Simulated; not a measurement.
What PBE and PBE-QIDH cost for C2H7BCl3N

C2H7BCl3N has 14 atoms, and is taken here with a charge of −1 and with spin multiplicity 2. A run at the PBE-QIDH/def2-TZVPD level (349 basis functions) finished in 12 s, on one NVIDIA H100 GPU and 2 threads of an AMD EPYC 7R13 (Zen 3), building on an earlier run. Every run below took under a minute.

Neighbour distances include: B–Cl 1.84 to 1.85 Å, C–N 1.49 Å, B–N 1.66 Å, N–H 1.03 Å. Single points, computed with an electronic-structure code. Settings: def2-TZVPD (349 functions); unrestricted; no search from other starts. Each one ran with one NVIDIA H100 GPU and 2 threads of an AMD EPYC 7R13 (Zen 3).

Method    Energy (hartree)  Wall time  Notes
PBE-D4    −1540.09733       15 s       started from an earlier run
PBE0-D4   −1540.22668       13 s
PBE-QIDH  −1539.93652       12 s       19 frozen orbitals; started from an earlier run

No ratio to PBE-D4 is drawn for PBE0-D4 or PBE-QIDH, because of different settings or a start from an earlier run. The highest filled level lies above zero in at least one run, where the extra charge is then held only by the finite basis.

The PBE-QIDH run was launched with:
    dft run in.yaml --threads 2 --pin off --events-out ev --progress --plain --max-ram 32768MiB --backend cuda --devices 0, --max-vram 18GiB

Each time is the wall time of a single run on a shared host, where other jobs can slow it. Other jobs may have used the GPU too. The program was a development build of December 2026, and later builds may differ in speed. Results belong to these settings; their convergence is not shown here.
